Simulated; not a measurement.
Timings for CH6LiOSi: PBE, CCSD(T) and more

CH6LiOSi has 10 atoms, and is taken here with a charge of +1 and with spin multiplicity 1. A run at the CCSD(T)/def2-TZVPPD level (249 basis functions) needed 87 s, on 4 threads of an Arm Neoverse V1. Every run below took under five minutes.

Neighbour distances include: Si–O 1.70 Å, C–O 1.44 Å, Li–O 1.80 Å, Si–H 1.48 Å. Single points, run with an electronic-structure code. Each run used 4 threads of an Arm Neoverse V1.

Method     Basis                        Energy (hartree)  Correlation energy (hartree)  HOMO–LUMO gap (eV)  Wall time  Notes
BLYP-D4    def2-TZVPPD (249 functions)  −413.81301        –                             –                   2.7 s
PBE-D4     def2-TZVPPD (249 functions)  −413.52851        –                             –                   2.3 s
B97M-V     def2-TZVPPD (249 functions)  −413.77393        –                             –                   11 s
r²SCAN-D4  def2-TZVPPD (249 functions)  −413.75227        –                             –                   4.6 s
HF         STO-3G (30 functions)        −407.62394        –                             –                   0.10 s
B3LYP-D4   def2-TZVPPD (249 functions)  −413.89276        –                             –                   2.9 s
PBE0-D4    def2-TZVPPD (249 functions)  −413.57399        –                             7.97                2.8 s
ωB97M-V    def2-TZVPPD (249 functions)  −413.76263        –                             –                   9.0 s
B2PLYP     def2-TZVPPD (249 functions)  −413.63505        –                             –                   6.0 s      7 frozen orbitals
MP2        def2-QZVPPD (438 functions)  −413.16652        −0.61481                      –                   18 s       7 frozen orbitals
CCSD(T)    def2-TZVPPD (249 functions)  −413.17399        −0.63759                      –                   87 s       7 frozen orbitals

On like hardware and at like settings, ωB97M-V/def2-TZVPPD took about 4.0 times as long as PBE-D4/def2-TZVPPD, B2PLYP/def2-TZVPPD about 2.7 times and CCSD(T)/def2-TZVPPD about 39 times. No ratio to PBE-D4/def2-TZVPPD is drawn for MP2/def2-QZVPPD, since the runs differ in settings.

The CCSD(T)/def2-TZVPPD run was launched with:
    dft run in.yaml --threads 4 --pin off --events-out ev --progress --plain --max-ram 9574MiB

Times are wall-clock times, each measured once on a host shared with other jobs, which makes it rough. The times of the program are those of a development build of December 2026. Unless noted, its times include a search for a lower state from other starts. Results belong to these settings; their convergence is not shown here.
